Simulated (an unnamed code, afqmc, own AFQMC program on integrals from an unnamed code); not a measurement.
Timings for SiNH5: PBE, CCSDT(Q) and more

SiNH5 has 7 atoms, and is taken here as neutral and with spin multiplicity 1. A run at the CCSDT(Q)/cc-pVDZ level (57 basis functions) finished in 21 s in the unnamed code, on one NVIDIA H100 GPU and 1 thread of an AMD EPYC 7R13 (Zen 3).

Neighbour distances: Si–H 1.44 to 1.53 Å, N–H 1.01 Å. No bond of normal length joins NH2 and SiH3, which come within 1.39 Å. The geometry need not be a minimum. Single points, computed with the unnamed code.

Method          Basis                    Energy (hartree)  Correlation energy (hartree)  Dipole (D)  Wall time  Hardware                                            Notes
PBE             cc-pVTZ (134 functions)  −346.90847        –                             –           13 s       1 × NVIDIA H100 + 2 threads, AMD EPYC 7R13 (Zen 3)  unrestricted
revPBE          cc-pVTZ (134 functions)  −347.05996        –                             –           15 s       1 × NVIDIA H100 + 2 threads, AMD EPYC 7R13 (Zen 3)  unrestricted
r²SCAN          cc-pVTZ (134 functions)  −347.07018        –                             1.63        13 s       1 × NVIDIA H100 + 2 threads, AMD EPYC 7R13 (Zen 3)  unrestricted; also forces
HF              cc-pVTZ (134 functions)  −346.17637        –                             –           4.3 s      1 thread, AMD EPYC 7R13 (Zen 3)                     unrestricted
B3LYP           cc-pVTZ (134 functions)  −347.15882        –                             –           15 s       1 × NVIDIA H100 + 2 threads, AMD EPYC 7R13 (Zen 3)  unrestricted
PBE0            cc-pVTZ (134 functions)  −346.93492        –                             1.62        24 s       1 × NVIDIA H100 + 2 threads, AMD EPYC 7R13 (Zen 3)  unrestricted; also forces
ωB97M-V         cc-pVTZ (134 functions)  −347.05776        –                             1.67        20 s       1 × NVIDIA H100 + 2 threads, AMD EPYC 7R13 (Zen 3)  unrestricted; also forces
B2PLYP          cc-pVTZ (134 functions)  −346.95147        –                             –           14 s       1 × NVIDIA H100 + 2 threads, AMD EPYC 7R13 (Zen 3)  6 frozen orbitals; unrestricted
MP2             6-31G* (44 functions)    −346.33617        −0.27215                      –           1.3 s      1 thread, Arm Neoverse V2                           6 frozen orbitals; also forces
RPA@PBE         cc-pVTZ (134 functions)  −346.77847        −0.65729                      –           15 s       1 × NVIDIA H100 + 2 threads, AMD EPYC 7R13 (Zen 3)  6 frozen orbitals; unrestricted
SC-NEVPT2(2,2)  cc-pVDZ (57 functions)   −346.41668        –                             –           0.81 s     1 thread, Arm Neoverse V2                           frozen core
CCSD(T)         cc-pVDZ (57 functions)   −346.45792        −0.31614                      –           14 s       1 thread, Arm Neoverse V2                           6 frozen orbitals; unrestricted; also forces
CCSDT(Q)        cc-pVDZ (57 functions)   −346.46543        −0.32365                      –           21 s       1 × NVIDIA H100 + 1 thread, AMD EPYC 7R13 (Zen 3)   6 frozen orbitals; unrestricted

No ratio to PBE/cc-pVTZ is drawn for the higher levels, because of different hardware or settings or searches for a lower state. ⟨S²⟩ of the unrestricted determinant reaches 0.92, against 0.00 for a pure spin state. CCSDT(Q)/cc-pVDZ lies 7.51 millihartree below CCSD(T)/cc-pVDZ. The T1 diagnostic reaches 0.084, so coupled cluster is less dependable here than usual.

The geometry is the same as above. Single point, run with afqmc (an in-house AFQMC program). Settings: cc-pVDZ (57 functions); unrestricted; 14 correlated electrons; integrals made beforehand; AFQMC/CISD (phaseless, with the CISD trial state; statistical error 0.26 millihartree). Result: energy −346.46465 hartree.

The CCSDT(Q)/cc-pVDZ run was launched with:
    dft run in.yaml --threads 1 --pin off --events-out ev --progress --plain --max-ram 16896MiB --backend cuda --devices 0, --max-vram 18GiB

Each time is the wall time of a single run on a host shared with other jobs, which makes it rough. Other jobs may have used the GPU too. The times of the unnamed code are those of a development build of December 2026. Unless noted, its times include a search for a lower state from other starts. Results belong to these settings; their convergence is not shown here.
